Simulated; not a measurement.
How long does PBE0 take for Si27H34?

Si27H34 has 61 atoms, and is taken here as neutral and with spin multiplicity 1. A run at the PBE0-D4/def2-SVP level (656 basis functions) finished in 6.5 s, on one NVIDIA H100 GPU and 4 threads of an AMD EPYC 7R13 (Zen 3), building on an earlier run.

Neighbour distances: Si–Si 2.35 to 2.37 Å, Si–H 1.51 Å. Single points, computed with an electronic-structure code. Settings: def2-SVP (656 functions); no search from other starts; density fitting; started from an earlier run. Hardware for each run: one NVIDIA H100 GPU and 4 threads of an AMD EPYC 7R13 (Zen 3).

Method     Energy (hartree)  HOMO–LUMO gap (eV)  Dipole (D)  Wall time  Notes
PBE-D4     −7830.79088       3.60                –           6.5 s
r²SCAN-D4  −7834.07313       3.92                0.14        10 s       also forces
PBE0-D4    −7831.59040       5.17                –           6.5 s

No ratio to PBE-D4 is drawn for r²SCAN-D4 or PBE0-D4, because of different settings or a start from an earlier run.

The PBE0-D4 run was launched with:
    dft run in.yaml --threads 4 --pin off --events-out ev --progress --plain --max-ram 66560MiB --backend cuda --devices 0, --max-vram 37GiB

Each time is the wall time of a single run on a host shared with other jobs, which makes it rough. Other jobs may have used the GPU too. The times of the program are those of a development build of December 2026. The results hold for the settings shown, and need not be converged.
